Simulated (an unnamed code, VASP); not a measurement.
La2ScN3 at 2 levels of theory: results, times and hardware

The system is a crystal of composition La2ScN3. A relaxation of cell and atoms at the r²SCAN+rVV10 level (6 atoms, 8×8×8 k mesh) finished in 3.2 min in the unnamed code, on 2 threads of an Arm Neoverse V1.

Starting cell: 6 atoms, space group Immm, edges of 7.150 Å, angles of 151.2°, 146.3° and 44.9°, 16.22 Å³ per atom. Relaxation of cell and atoms, computed with the unnamed code. Settings: plane waves to 500 eV with PAW; an 8×8×8 k mesh; no spin polarisation. r²SCAN+rVV10 took 3.2 min on 2 threads of an Arm Neoverse V1. Result: relaxed volume 16.58 Å³/atom, no gap.

The cell is the same as at the start above. Single point with forces, stress and fields on a grid, computed with VASP 6.6.1. Settings: plane waves to 600 eV with PAW (La, N, Sc_sv); an 8×8×8 k mesh; no spin polarisation; PBEsol with 1 MPI rank on an Intel Xeon. Result: no gap, pressure 0.0 GPa, largest force 0.043 eV/Å.

The r²SCAN+rVV10 run was launched with:
    dft run input.yaml --threads 2 --pin off --max-ram 2211MiB --backend cpu --events-out ev --progress --plain --runs-dir out

Each time is the wall time of a single run on a host shared with other jobs, which makes it rough. The unnamed code was a development build of December 2026, and later builds may differ in speed. Results belong to these settings; their convergence is not shown here.
